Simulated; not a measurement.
# The cost of calculations on C2H2FI

C2H2FI has 6 atoms, and is taken here with a charge of +1 and with spin multiplicity 2. A run at the CCSD(T)/def2-SVP level (78 basis functions) took 1.8 min, on 1 thread of an Arm Neoverse V2. Every run below took under five minutes.

Neighbour distances: C–I 2.08 Å, C–F 1.33 Å, C–C 1.32 Å, C–H 1.08 Å. Single points, computed with an electronic-structure code. Settings: def2-SVP (78 functions); unrestricted; core potential. Each one ran with 1 thread of an Arm Neoverse V2.

| Method | Energy (hartree) | Correlation energy (hartree) | Wall time | Notes |
| --- | --- | --- | --- | --- |
| BLYP | −474.35303 | – | 12 s |  |
| PBE | −474.23931 | – | 12 s |  |
| r²SCAN | −474.46344 | – | 29 s |  |
| HF | −472.47491 | – | 8.7 s |  |
| B3LYP | −474.53034 | – | 17 s |  |
| HSE06 | −474.24954 | – | 20 s |  |
| ωB97M-V | −474.34940 | – | 2.5 min |  |
| PBE-QIDH | −473.89005 | – | 23 s | 7 frozen orbitals |
| MP2 | −473.01888 | −0.54398 | 7.8 s | 7 frozen orbitals |
| RPA@PBE | −473.29929 | −0.86973 | 24 s | 7 frozen orbitals |
| CCSD(T) | −473.06890 | −0.59399 | 1.8 min | 7 frozen orbitals |

No ratio to PBE is drawn for the higher levels, because of different settings or searches for a lower state. MP2 gives 92 % of the correlation energy of CCSD(T).

The CCSD(T) run was launched with `dft run input.yaml --threads 1 --pin off --max-ram 2610MiB --events-out events.jsonl --progress --plain --runs-dir runs`.

Times are wall-clock times, each measured once on a host shared with other jobs, which makes it rough. The times of the program are those of a development build of December 2026. Unless noted, its times include a search for a lower state from other starts. The results hold for the settings shown, and need not be converged.
